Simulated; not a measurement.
# Timings for SiSbSe: PBE and r²SCAN

The system is a crystal of composition SiSbSe. A run at the r²SCAN level (6 atoms, 6×4×4 k mesh) needed 19 s, on 1 thread of an AMD EPYC 9R45 (Zen 5). Every run below took under a minute.

Cell: 6 atoms, space group P2/m, edges of 4.808, 6.338 and 6.793 Å, angles of 90°, 101.4° and 90°, 33.82 Å³ per atom. Single points, computed with an electronic-structure code. Settings: a 6×4×4 k mesh; no spin polarisation. Each one ran with 1 thread of an AMD EPYC 9R45 (Zen 5).
- PBE (plane waves to 420 eV with PAW; started from an earlier run; also analysis of states): 9.8 s; gap 1.07 eV
- r²SCAN (plane waves to 500 eV with PAW; also forces and stress): 19 s; gap 1.29 eV, pressure −1.1 GPa, largest force 0.295 eV/Å

No ratio is drawn from the two times, since the runs differ in settings.

The r²SCAN run was launched with `dft run input.yaml --threads 1 --pin off --max-ram 2560MiB --backend cpu --events-out ev --progress --plain --runs-dir out`.

Each time is the wall time of a single run on a host shared with other jobs, which makes it rough. The program was a development build of December 2026, and later builds may differ in speed. Gaps are read on the k mesh, which can miss the band edges. Results belong to these settings; their convergence is not shown here.
